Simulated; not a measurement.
# Timings for Li32NbH30: PBEsol and r²SCAN

The system is a supercell of composition Li32NbH30 with a charge of +1 per cell. A run at the r²SCAN level (63 atoms, 1×1×1 shifted k mesh) needed 2.9 s, on one NVIDIA GB300 GPU and 8 threads of an Arm Neoverse V2. Every run below took under a minute.

Cell: 63 atoms, edges of 7.960 Å, angles of 90°, 8.01 Å³ per atom. Single point with forces, populations and analysis of states, run with an electronic-structure code. Settings: plane waves to 500 eV with PAW; a 1×1×1 shifted k mesh; no spin polarisation; symmetry off. r²SCAN took 2.9 s on one NVIDIA GB300 GPU and 8 threads of an Arm Neoverse V2. Result: gap 0.55 eV, largest force 0.133 eV/Å.

Starting cell: 63 atoms, edges of 7.960 Å, angles of 90°, 8.01 Å³ per atom. Its atoms' positions may differ from those above. Relaxation of the atoms, computed with an electronic-structure code. Further output: populations. Settings: plane waves to 420 eV with PAW; a 1×1×1 shifted k mesh; no spin polarisation; symmetry off. PBEsol took 13 s on one NVIDIA GB300 GPU and 8 threads of an Arm Neoverse V2. Result: gap 0.68 eV.

The r²SCAN run was launched with `dft run in.yaml --threads 8 --pin off --max-ram 118750MiB --runs-dir r --events-out ev --progress --plain --backend cuda --devices 0,`.

Times are wall-clock times, each measured once on a host shared with other jobs, which makes it rough. Other jobs may have used the GPU too. The program was a development build of December 2026, and later builds may differ in speed. Gaps lie between the cell's highest filled and lowest empty level on the k mesh. The 1×1×1 mesh is coarse, and a denser one would cost more. Results belong to these settings; their convergence is not shown here.
